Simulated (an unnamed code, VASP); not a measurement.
# Ca3GeS: results and run times by method

The system is a crystal of composition Ca3GeS. A relaxation of cell and atoms at the r²SCAN level (5 atoms, 4×4×4 k mesh) took 27 s in the unnamed code, on 1 thread of an Arm Neoverse V2.

Starting cell: 5 atoms, space group Pm-3m, edges of 4.895 Å, angles of 90°, 23.46 Å³ per atom. Relaxation of cell and atoms, run with the unnamed code. Settings: plane waves to 500 eV with PAW; a 4×4×4 k mesh; no spin polarisation. r²SCAN took 27 s on 1 thread of an Arm Neoverse V2. Result: relaxed volume 28.59 Å³/atom, gap 0.29 eV.

Another cell: 5 atoms, space group Pm-3m, edges of 5.256 Å, angles of 90°, 29.04 Å³ per atom. Single point with fields on a grid, run with VASP 6.6.1. Settings: plane waves to 520 eV with PAW (Ca_sv, Ge_d, S); a 5×5×5 k mesh; no spin polarisation; PBE. Result: gap 0.02 eV, pressure 0.1 GPa.

The r²SCAN run was launched with `dft run input.yaml --threads 1 --pin off --max-ram 2560MiB --backend cpu --events-out ev --progress --plain --runs-dir out`.

Times are wall-clock times, each measured once on a host shared with other jobs, which makes it rough. The unnamed code was a development build of December 2026, and later builds may differ in speed. Gaps are read on the k mesh, which can miss the band edges. The results hold for the settings shown, and need not be converged.
